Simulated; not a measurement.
# What PBE and CCSD(T) cost for C2H9NSi

C2H9NSi has 13 atoms, and is taken here as neutral and with spin multiplicity 1. A run at the CCSD(T)/def2-TZVPP level (261 basis functions) took 1.9 min, on 4 threads of an Arm Neoverse V2. Every run below took under five minutes.

Neighbour distances include: Si–N 1.59 Å, C–C 1.52 Å, Si–H 1.48 to 1.49 Å, N–H 1.01 Å. No bond of normal length joins SiNH3 and C2H6, which come within 2.77 Å. The geometry need not be a minimum. Single points, run with an electronic-structure code. Each run used 4 threads of an Arm Neoverse V2.

| Method | Basis | Energy (hartree) | Correlation energy (hartree) | HOMO–LUMO gap (eV) | Wall time | Notes |
| --- | --- | --- | --- | --- | --- | --- |
| LDA | def2-TZVPP (261 functions) | −423.48031 | – | – | 1.0 s |  |
| PBE-D4 | def2-TZVPP (261 functions) | −425.56188 | – | – | 1.6 s |  |
| B97M-V | def2-TZVPP (261 functions) | −425.81235 | – | – | 7.5 s |  |
| r²SCAN-D4 | def2-TZVPP (261 functions) | −425.78252 | – | – | 3.0 s |  |
| HF | STO-3G (33 functions) | −419.28019 | – | – | 0.10 s |  |
| B3LYP-D4 | def2-TZVPP (261 functions) | −425.94165 | – | – | 1.9 s |  |
| PBE0-D4 | def2-TZVPP (261 functions) | −425.60554 | – | 6.06 | 2.5 s |  |
| ωB97M-V | def2-TZVPP (261 functions) | −425.78812 | – | – | 7.0 s |  |
| PBE-QIDH | def2-TZVPP (261 functions) | −425.49602 | – | – | 4.8 s | 8 frozen orbitals |
| MP2 | def2-QZVPP (511 functions) | −425.14518 | −0.75600 | – | 20 s | 8 frozen orbitals |
| RPA@PBE | def2-TZVPP (261 functions) | −425.55003 | −1.22492 | – | 7.0 s | 8 frozen orbitals |
| CCSD(T) | def2-TZVPP (261 functions) | −425.16167 | −0.78883 | – | 1.9 min | 8 frozen orbitals |

On like hardware and at like settings, PBE-QIDH/def2-TZVPP took about 2.9 times as long as PBE-D4/def2-TZVPP, RPA@PBE/def2-TZVPP about 4.2 times and CCSD(T)/def2-TZVPP about 70 times. No ratio to PBE-D4/def2-TZVPP is drawn for MP2/def2-QZVPP, since the runs differ in settings.

The CCSD(T)/def2-TZVPP run was launched with `dft run in.yaml --threads 4 --pin off --events-out ev --progress --plain --max-ram 9574MiB`.

Times are wall-clock times, each measured once on a host shared with other jobs, which makes it rough. The program was a development build of December 2026, and later builds may differ in speed. Unless noted, its times include a search for a lower state from other starts. The results hold for the settings shown, and need not be converged.
